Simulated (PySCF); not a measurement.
# What KT2 and B3LYP cost for C7H11GeNO

C7H11GeNO (SMILES CC(=O)c1c[c]([GeH3])n(C)c1) has 21 atoms, and is taken here as neutral and with spin multiplicity 1. A run at the B3LYP/6-31G* level (180 basis functions) took 18 s in PySCF, on 1 thread of an Arm Neoverse V1. Every run below took under five minutes.

Neighbour distances include: Ge–C 1.93 Å, C–O 1.21 Å, C–N 1.34 to 1.43 Å, C–C 1.37 to 1.51 Å. Single point, computed with PySCF 2.14.0 (with in-house routines). Settings: 6-31G* (180 functions); density fitting. B3LYP took 18 s on 1 thread of an Arm Neoverse V1. Result: energy −2480.07575 hartree, HOMO–LUMO gap 5.56 eV, dipole 5.27 D.

The geometry is the same as above. NMR calculation, run with PySCF 2.14.0 (with in-house routines). Settings: 6-31G* (180 functions); density fitting. KT2 took 61 s on 1 thread of an Arm Neoverse V1. Result: mean C shielding 99.2 ppm, mean H shielding 28.42 ppm, HOMO–LUMO gap 3.83 eV.

Each time is the wall time of a single run on a host shared with other jobs, which makes it rough. The results hold for the settings shown, and need not be converged.
